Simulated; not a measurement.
# Timings for Li2AgTl: PBE and r²SCAN

The system is a crystal of composition Li2AgTl. A relaxation of cell and atoms at the r²SCAN level (4 atoms, 12×12×12 k mesh) needed 3.2 min, on 1 thread of an Arm Neoverse N1.

Starting cell: 4 atoms, space group F-43m, edges of 4.672 Å, angles of 60°, 18.03 Å³ per atom. Relaxations of cell and atoms, computed with an electronic-structure code. Settings: a 12×12×12 k mesh; no spin polarisation.
- PBE (plane waves to 420 eV with PAW): 56 s on 1 thread of an Arm Neoverse V2; relaxed volume 18.83 Å³/atom, no gap
- r²SCAN (plane waves to 500 eV with PAW): 3.2 min on 1 thread of an Arm Neoverse N1; relaxed volume 18.17 Å³/atom, no gap

No ratio is drawn from the two times, since the runs differ in hardware and settings.

The r²SCAN run was launched with `dft run input.yaml --threads 1 --pin off --max-ram 2560MiB --backend cpu --events-out ev --progress --plain --runs-dir out`.

Times are wall-clock times, each measured once on a host shared with other jobs, which makes it rough. The program was a development build of December 2026, and later builds may differ in speed. The results hold for the settings shown, and need not be converged.
